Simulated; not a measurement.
# Timings for C4H3F2NO2: r²SCAN, CCSD(T) and more

C4H3F2NO2 (SMILES FCOc1ocnc1F) has 12 atoms, and is taken here as neutral and with spin multiplicity 1. A run at the CCSD(T)/def2-SVP level (141 basis functions) needed 48 s, on 4 threads of an Arm Neoverse V1. Every run below took under a minute.

Neighbour distances include: C–F 1.32 to 1.35 Å, C–O 1.33 to 1.39 Å, C–N 1.29 to 1.36 Å, C–C 1.36 Å. Single points, computed with an electronic-structure code. Each one ran with 4 threads of an Arm Neoverse V1.
- MP2 (def2-TZVPP, 321 functions; 9 frozen orbitals): 12 s; energy −558.21958 hartree, correlation energy −1.77483 hartree
- CCSD(T) (def2-SVP, 141 functions; 9 frozen orbitals): 48 s; energy −557.24913 hartree, correlation energy −1.47401 hartree

No cost ratio is given, since the runs differ in settings.

Another geometry was used too. Neighbour distances include: C–F 1.33 to 1.36 Å, C–O 1.34 to 1.38 Å, C–N 1.29 to 1.36 Å, C–C 1.37 Å. Single point, run with an electronic-structure code. Settings: def2-SVP (141 functions); no search from other starts. r²SCAN-D4 took 2.1 s on 4 threads of an Arm Neoverse V1. Result: energy −558.37112 hartree.

The CCSD(T)/def2-SVP run was launched with `dft run input.yaml --threads 4 --pin off --max-ram 7830MiB --events-out events.jsonl --progress --plain --runs-dir runs`.

Each time is the wall time of a single run on a host shared with other jobs, which makes it rough. The program was a development build of December 2026, and later builds may differ in speed. Unless noted, its times include a search for a lower state from other starts. The results hold for the settings shown, and need not be converged.
